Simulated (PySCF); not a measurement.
# C6H9 at 2 levels of theory: results, times and hardware

C6H9 (SMILES [CH2]C#CCCC) has 15 atoms, and is taken here as neutral and with spin multiplicity 2. A run at the B3LYP-D3(BJ)/def2-TZVP level (240 basis functions) finished in 65 s in PySCF, on 1 thread of an Intel Xeon at 2.5 GHz. Every run below took under five minutes.

Neighbour distances: C–C 1.22 to 1.53 Å, C–H 1.08 to 1.10 Å. Single points, computed with PySCF 2.14.0 (with in-house routines). Settings: unrestricted; density fitting. Each one ran with 1 thread of an Intel Xeon at 2.5 GHz.
- B3LYP-D3(BJ) (def2-TZVP, 240 functions): 65 s; energy −234.06623 hartree, dipole 0.98 D
- BHandHLYP (def2-SV(P), 102 functions): 28 s; energy −233.60719 hartree, dipole 0.77 D

No ratio is drawn from the two times, since the runs differ in settings.

Each time is the wall time of a single run on a host shared with other jobs, which makes it rough. The results hold for the settings shown, and need not be converged.
